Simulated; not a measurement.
How long does HSE06 take for MgHgTe2?

The system is a crystal of composition MgHgTe2. A run at the HSE06 level (8 atoms, 4×4×4 k mesh) took 1.9 min, on one NVIDIA H100 GPU and 2 threads of an AMD EPYC 7R13 (Zen 3).

Cell: 8 atoms, space group I-42d, edges of 8.001 Å, angles of 132°, 132° and 70.2°, 34.61 Å³ per atom. Single points with forces, stress and bands on a path, computed with an electronic-structure code. Settings: no spin polarisation.

Method  Basis        k mesh  Gap (eV)  Pressure (GPa)  Largest force (eV/Å)  Wall time  Hardware
PBE     PAW, 420 eV  6×6×6   0.80      1.0             0.052                 55 s       2 threads, AMD EPYC 7R13 (Zen 3)
r²SCAN  PAW, 500 eV  6×6×6   1.23      0.0             0.001                 50 s       2 threads, AMD EPYC 7R13 (Zen 3)
HSE06   PAW, 420 eV  4×4×4   1.57      −0.1            0.044                 1.9 min    1 × NVIDIA H100 + 2 threads, AMD EPYC 7R13 (Zen 3)
PBE0    PAW, 420 eV  4×4×4   2.16      −0.2            0.052                 2.1 min    1 × NVIDIA H100 + 2 threads, AMD EPYC 7R13 (Zen 3)

No ratio to PBE is drawn for r²SCAN, HSE06 or PBE0, since the runs differ in hardware or settings.

Starting cell: 8 atoms, space group I-42d, edges of 8.073 Å, angles of 132°, 132° and 70.2°, 35.59 Å³ per atom. Relaxation of cell and atoms, computed with an electronic-structure code. Further output: fields on a grid. Settings: plane waves to 500 eV with PAW; a 6×6×6 k mesh; no spin polarisation. r²SCAN took 3.0 min on 2 threads of an AMD EPYC 7R13 (Zen 3). Result: relaxed volume 34.61 Å³/atom, gap 1.23 eV.

The r²SCAN (relaxation) run was launched with:
    dft run input.yaml --threads 2 --pin off --max-ram 29491MiB --backend cpu --events-out ev --progress --plain --runs-dir out

Each time is the wall time of a single run on a shared host, where other jobs can slow it. Other jobs may have used the GPU too. The program was a development build of December 2026, and later builds may differ in speed. Gaps are read on the k mesh, which can miss the band edges. Results belong to these settings; their convergence is not shown here.
